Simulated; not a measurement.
# What PBE and HSE06 cost for WSi10N16

The system is a supercell of composition WSi10N16. A run at the HSE06 level (27 atoms, 1×1×1 shifted k mesh) took 13 s, on 8 threads of an Arm Neoverse V2, building on an earlier run. Every run below took under a minute.

Cell: 27 atoms, edges of 7.663, 7.663 and 5.852 Å, angles of 90°, 90° and 120°, 11.02 Å³ per atom. Single points with forces, computed with an electronic-structure code. Settings: a 1×1×1 shifted k mesh; no spin polarisation. Each one ran with 8 threads of an Arm Neoverse V2.
- PBE (plane waves to 550 eV with PAW (an earlier set)): 2.6 s; gap 3.32 eV, largest force 0.031 eV/Å
- r²SCAN (plane waves to 500 eV with PAW (an earlier set)): 3.5 s; gap 3.65 eV, largest force 0.435 eV/Å
- HSE06 (plane waves to 420 eV with PAW (an earlier set); started from an earlier run; also populations and analysis of states): 13 s; gap 4.63 eV, largest force 0.766 eV/Å

No ratio to PBE is drawn for r²SCAN or HSE06, since the runs differ in settings.

The HSE06 run was launched with `dft run input.yaml --threads 8 --pin off --max-ram 19783MiB --backend cpu --events-out ev --progress --plain --runs-dir out`.

Each time is the wall time of a single run on a shared host, where other jobs can slow it. The times of the program are those of a development build of December 2026. Gaps lie between the cell's highest filled and lowest empty level on the k mesh. The 1×1×1 mesh is coarse, and a denser one would cost more. The results hold for the settings shown, and need not be converged.
